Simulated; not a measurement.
# The cost of calculations on C4H4BClO

C4H4BClO (SMILES OC1=C(Cl)C=CB1) has 11 atoms, and is taken here as neutral and with spin multiplicity 1. A run at the r²SCAN-D4/def2-SVP level (122 basis functions) needed 3.3 s, on 2 threads of an AMD EPYC 7R43 (Zen 3). Every run below took under ten seconds.

Neighbour distances include: C–Cl 1.71 Å, C–O 1.37 Å, C–C 1.34 to 1.49 Å, B–C 1.57 Å. Single points, computed with an electronic-structure code. Each run used 2 threads of an AMD EPYC 7R43 (Zen 3).
- r²SCAN-D4 (def2-SVP, 122 functions; no search from other starts): 3.3 s; energy −714.52941 hartree, HOMO–LUMO gap 1.20 eV
- HF (STO-3G, 43 functions): 0.55 s; energy −704.65989 hartree

No ratio is drawn from the two times, since the runs differ in settings.

The r²SCAN-D4/def2-SVP run was launched with `dft run input.yaml --threads 2 --pin off --max-ram 5220MiB --events-out events.jsonl --progress --plain --runs-dir runs`.

Each time is the wall time of a single run on a host shared with other jobs, which makes it rough. The program was a development build of December 2026, and later builds may differ in speed. Unless noted, its times include a search for a lower state from other starts. The results hold for the settings shown, and need not be converged.
